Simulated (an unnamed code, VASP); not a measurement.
# How long does r²SCAN take for Au2ZnCl4?

The system is a crystal of composition Au2ZnCl4. A relaxation of cell and atoms at the r²SCAN+rVV10 level (7 atoms, 6×6×6 k mesh) took 3.3 min in the unnamed code, on 4 threads of an Arm Neoverse V1.

Starting cell: 7 atoms, space group I-4, edges of 6.732 Å, angles of 131.1°, 131.1° and 71.7°, 24.23 Å³ per atom. Relaxation of cell and atoms, computed with the unnamed code. Further output: fields on a grid. Settings: plane waves to 500 eV with PAW; a 6×6×6 k mesh; no spin polarisation. r²SCAN+rVV10 took 3.3 min on 4 threads of an Arm Neoverse V1. Result: relaxed volume 23.48 Å³/atom, gap 1.11 eV.

The cell is the same as at the start above. Single point with forces, stress and fields on a grid, computed with VASP 6.6.1. Settings: plane waves to 500 eV with PAW (Au, Cl, Zn); a 6×6×6 k mesh; no spin polarisation. PBEsol result: gap 0.74 eV, pressure 0.0 GPa, largest force 0.024 eV/Å.

The r²SCAN+rVV10 run was launched with `dft run input.yaml --threads 4 --pin off --max-ram 4608MiB --backend cpu --events-out ev --progress --plain --runs-dir out`.

Times are wall-clock times, each measured once on a shared host, where other jobs can slow it. The times of the unnamed code are those of a development build of December 2026. Gaps are read on the k mesh, which can miss the band edges. Results belong to these settings; their convergence is not shown here.
